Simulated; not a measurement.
# Timings for As3S3: PBE, PBE0 and more

As3S3 has 6 atoms, and is taken here with a charge of −1 and with spin multiplicity 3, which need not be its ground state. A run at the PBE0-D4/def2-TZVPD level (300 basis functions) took 1.7 min, on 4 threads of an Arm Neoverse V1. Every run below took under five minutes.

Neighbour distances: As–As 2.46 Å, As–S 2.22 to 2.26 Å. Single points, computed with an electronic-structure code. Settings: def2-TZVPD (300 functions); unrestricted; no search from other starts. Hardware for each run: 4 threads of an Arm Neoverse V1.

| Method | Energy (hartree) | Wall time | Notes |
| --- | --- | --- | --- |
| PBE-D4 | −7900.92875 | 47 s | started from an earlier run |
| B97M-V | −7900.84856 | 3.3 min | started from an earlier run |
| PBE0-D4 | −7901.18911 | 1.7 min |  |

No ratio to PBE-D4 is drawn for B97M-V or PBE0-D4, because of different settings or a start from an earlier run. The highest filled level lies above zero in at least one run, where the extra charge is then held only by the finite basis.

The PBE0-D4 run was launched with `dft run in.yaml --threads 4 --pin off --events-out ev --progress --plain --max-ram 4787MiB`.

Each time is the wall time of a single run on a host shared with other jobs, which makes it rough. The times of the program are those of a development build of December 2026. Results belong to these settings; their convergence is not shown here.
